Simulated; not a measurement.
# How long does r²SCAN take for CH4MgSi?

CH4MgSi has 7 atoms, and is taken here as neutral and with spin multiplicity 1. A run at the r²SCAN-D4/def2-SVP level (70 basis functions) needed 1.8 s, on 2 threads of an Intel Xeon at 2.5 GHz (Skylake/Cascade Lake). Every run below took under ten seconds.

Neighbour distances include: Mg–Si 2.58 Å, Si–C 1.73 Å, Mg–C 2.13 Å, Mg–H 1.68 Å. No bond of normal length joins CH2MgSi, H and H, which come within 0.82 Å. Single points, computed with an electronic-structure code. Each one ran with 2 threads of an Intel Xeon at 2.5 GHz (Skylake/Cascade Lake).

| Method | Basis | Energy (hartree) | Wall time | Notes |
| --- | --- | --- | --- | --- |
| r²SCAN-D4 | def2-SVP (70 functions) | −529.66934 | 1.8 s | no search from other starts |
| HF | STO-3G (27 functions) | −522.21670 | 0.25 s |  |

No ratio is drawn from the two times, since the runs differ in settings.

The r²SCAN-D4/def2-SVP run was launched with `dft run input.yaml --threads 2 --pin off --max-ram 4350MiB --events-out events.jsonl --progress --plain --runs-dir runs`.

Each time is the wall time of a single run on a host shared with other jobs, which makes it rough. The program was a development build of December 2026, and later builds may differ in speed. Unless noted, its times include a search for a lower state from other starts. The results hold for the settings shown, and need not be converged.
